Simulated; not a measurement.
# Timings for WSeS: PBEsol and r²SCAN

The system is a crystal of composition WSeS. A relaxation of cell and atoms at the r²SCAN level (9 atoms, 6×6×4 k mesh) finished in 4.8 min, on 2 threads of an Arm Neoverse V2. Every run below took under five minutes.

Starting cell: 9 atoms, space group Cm, edges of 5.628, 5.628 and 6.982 Å, angles of 82.3°, 74.4° and 60°, 20.49 Å³ per atom. Relaxation of cell and atoms, computed with an electronic-structure code. Settings: plane waves to 500 eV with PAW; a 6×6×4 k mesh; no spin polarisation. r²SCAN took 4.8 min on 2 threads of an Arm Neoverse V2. Result: relaxed volume 20.58 Å³/atom, gap 1.38 eV.

Starting cell: 9 atoms, space group P1, edges of 5.560, 5.560 and 6.781 Å, angles of 82.1°, 74.1° and 60°, 19.40 Å³ per atom. Relaxation of cell and atoms, run with an electronic-structure code. Settings: plane waves to 420 eV with PAW; a 6×6×4 k mesh; no spin polarisation. PBEsol took 4.2 min on 2 threads of an Intel Xeon Platinum 8488C (Sapphire Rapids). Result: relaxed volume 19.36 Å³/atom, gap 1.00 eV.

The r²SCAN run was launched with `dft run input.yaml --threads 2 --pin off --max-ram 5120MiB --backend cpu --events-out ev --progress --plain --runs-dir out`.

Each time is the wall time of a single run on a host shared with other jobs, which makes it rough. The program was a development build of December 2026, and later builds may differ in speed. Gaps are read on the k mesh, which can miss the band edges. The results hold for the settings shown, and need not be converged.
